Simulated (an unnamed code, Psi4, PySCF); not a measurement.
# InN2H4Cl: results and run times by method

InN2H4Cl (SMILES [NH2][In]([NH2])[Cl]) has 8 atoms, and is taken here as neutral and with spin multiplicity 1. A run at the CCSD(T)/def2-TZVPP level (210 basis functions) finished in 2.5 min in the unnamed code, on 4 threads of an Arm Neoverse N1.

Neighbour distances: In–Cl 2.34 Å, In–N 2.01 Å, N–H 1.01 Å. Single points, computed with the unnamed code. Settings: core potential. Hardware for each run: 4 threads of an Arm Neoverse N1.

| Method | Basis | Energy (hartree) | Correlation energy (hartree) | HOMO–LUMO gap (eV) | Dipole (D) | Wall time | Notes |
| --- | --- | --- | --- | --- | --- | --- | --- |
| LDA | def2-TZVPP (210 functions) | −759.66301 | – | 3.88 | – | 1.5 s |  |
| revPBE-D4 | def2-TZVPP (210 functions) | −762.32613 | – | 4.00 | – | 2.5 s |  |
| B97M-V | def2-TZVPP (210 functions) | −762.24357 | – | 4.40 | – | 11 s |  |
| r²SCAN-D4 | def2-TZVPP (210 functions) | −762.36318 | – | 4.53 | 2.93 | 6.5 s | also forces |
| HSE06-D4 | def2-TZVPP (210 functions) | −762.09174 | – | 5.47 | – | 3.9 s |  |
| PBE0-D4 | def2-TZVPP (210 functions) | −762.10666 | – | 6.25 | – | 3.6 s |  |
| r²SCANh-D4 | def2-TZVPP (210 functions) | −762.34118 | – | 5.37 | – | 6.5 s |  |
| PBE-QIDH | def2-TZVPP (210 functions) | −761.80224 | – | – | – | 7.0 s | 11 frozen orbitals |
| MP2 | def2-QZVPP (386 functions) | −761.24247 | −1.14946 | – | – | 18 s | 11 frozen orbitals |
| RPA@PBE | def2-TZVPP (210 functions) | −761.40835 | −1.39213 | – | – | 7.5 s | 11 frozen orbitals |
| CCSD(T) | def2-TZVPP (210 functions) | −761.03755 | −0.96463 | – | – | 2.5 min | 11 frozen orbitals |

On like hardware and at like settings, PBE-QIDH/def2-TZVPP took about 4.7 times as long as LDA/def2-TZVPP, RPA@PBE/def2-TZVPP about 5.0 times and CCSD(T)/def2-TZVPP about 100 times. No ratio to LDA/def2-TZVPP is drawn for r²SCAN-D4/def2-TZVPP or MP2/def2-QZVPP, since the runs differ in settings.

Neighbour distances: In–Cl 2.34 Å, In–N 2.01 Å, N–H 1.01 Å. Single points, computed with PySCF 2.14.0. Settings: def2-TZVPP (210 functions); core potential. Each run used 1 thread of an Arm Neoverse V1.

| Method | Energy (hartree) | Correlation energy (hartree) | HOMO–LUMO gap (eV) | Dipole (D) | Notes |
| --- | --- | --- | --- | --- | --- |
| PBE-D4 | −762.06661 | – | 3.95 | 2.86 | density fitting with def2-universal-jkfit |
| r²SCAN-D4 | −762.36327 | – | 4.52 | 2.93 | density fitting with def2-universal-jkfit |
| PBE0-D4 | −762.10672 | – | 6.25 | 2.87 | density fitting with def2-universal-jkfit |
| B2PLYP | −761.95350 | – | – | – | 11 frozen orbitals |
| MP2 | −760.98152 | −0.90857 | – | – | 11 frozen orbitals |

No ratio to PBE-D4 is drawn for the higher levels, since the runs differ in settings.

Another geometry was used too. Neighbour distances: In–Cl 2.33 Å, In–N 2.01 Å, N–H 1.01 Å. Single points, run with Psi4 1.11. Settings: density fitting; core potential. Hardware for each run: 2 threads of an Intel Xeon Platinum 8375C (Ice Lake).

| Method | Basis | Energy (hartree) | Correlation energy (hartree) | HOMO–LUMO gap (eV) | Dipole (D) | Notes |
| --- | --- | --- | --- | --- | --- | --- |
| PBE-D4 | def2-TZVPP (210 functions) | −762.06663 | – | 3.94 | 2.85 |  |
| r²SCAN-D4 | def2-TZVPP (210 functions) | −762.36338 | – | 4.52 | 2.92 |  |
| B3LYP-D4 | def2-TZVPP (210 functions) | −762.47540 | – | 5.66 | 2.84 |  |
| MP2 | def2-QZVPP (386 functions) | −761.24209 | −1.14918 | – | – | 11 frozen orbitals; density fitting for correlation |
| CCSD(T) | def2-TZVPP (210 functions) | −761.03818 | −0.96535 | – | – | 11 frozen orbitals; density fitting for correlation |

No ratio to PBE-D4/def2-TZVPP is drawn for the higher levels, since the runs differ in settings.

The CCSD(T)/def2-TZVPP (unnamed code) run was launched with `dft run in.yaml --threads 4 --pin off --events-out ev --progress --plain --max-ram 10444MiB`.

Times are wall-clock times, each measured once on a shared host, where other jobs can slow it. The times of the unnamed code are those of a development build of December 2026. Unless noted, its times include a search for a lower state from other starts. Results belong to these settings; their convergence is not shown here.
